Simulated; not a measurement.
# The cost of calculations on InH5SeO3

InH5SeO3 (SMILES [OH][In-]([OH])([OH])[SeH2+]) has 10 atoms, and is taken here as neutral and with spin multiplicity 1. A run at the CCSD(T)/def2-TZVPP level (261 basis functions) took 11 min, on 4 threads of an Arm Neoverse V1.

Neighbour distances: In–Se 2.89 Å, In–O 1.99 to 2.00 Å, Se–H 1.47 Å, O–H 0.96 Å. Single points, run with an electronic-structure code. Settings: core potential. Each run used 4 threads of an Arm Neoverse V1.

| Method | Basis | Energy (hartree) | Correlation energy (hartree) | HOMO–LUMO gap (eV) | Wall time | Notes |
| --- | --- | --- | --- | --- | --- | --- |
| LDA | def2-TZVPP (261 functions) | −2815.15660 | – | 4.26 | 1.7 s |  |
| revPBE-D4 | def2-TZVPP (261 functions) | −2820.32644 | – | 4.38 | 3.0 s |  |
| B97M-V | def2-TZVPP (261 functions) | −2820.02352 | – | 4.91 | 16 s |  |
| r²SCAN | def2-TZVPP (261 functions) | −2820.48343 | – | – | 6.0 s |  |
| CAM-B3LYP-D4 | def2-TZVPP (261 functions) | −2820.57043 | – | 9.09 | 6.0 s |  |
| HSE06-D4 | def2-TZVPP (261 functions) | −2819.99973 | – | 6.06 | 5.5 s |  |
| PBE0-D4 | def2-TZVPP (261 functions) | −2820.00864 | – | 6.83 | 5.0 s |  |
| B2PLYP | def2-TZVPP (261 functions) | −2819.79626 | – | – | 8.5 s | 16 frozen orbitals |
| MP2 | def2-QZVPP (492 functions) | −2818.64131 | −1.87399 | – | 37 s | 16 frozen orbitals |
| RPA@PBE | def2-TZVPP (261 functions) | −2818.58703 | −1.96823 | – | 9.5 s | 16 frozen orbitals |
| CCSD(T) | def2-TZVPP (261 functions) | −2818.07569 | −1.36915 | – | 11 min | 16 frozen orbitals |

With matching settings and hardware, B2PLYP/def2-TZVPP took about 5.0 times as long as LDA/def2-TZVPP, RPA@PBE/def2-TZVPP about 5.6 times and CCSD(T)/def2-TZVPP about 380 times. No ratio to LDA/def2-TZVPP is drawn for MP2/def2-QZVPP, since the runs differ in settings.

The CCSD(T)/def2-TZVPP run was launched with `dft run in.yaml --threads 4 --pin off --events-out ev --progress --plain --max-ram 11315MiB`.

Each time is the wall time of a single run on a host shared with other jobs, which makes it rough. The program was a development build of December 2026, and later builds may differ in speed. Unless noted, its times include a search for a lower state from other starts. The results hold for the settings shown, and need not be converged.
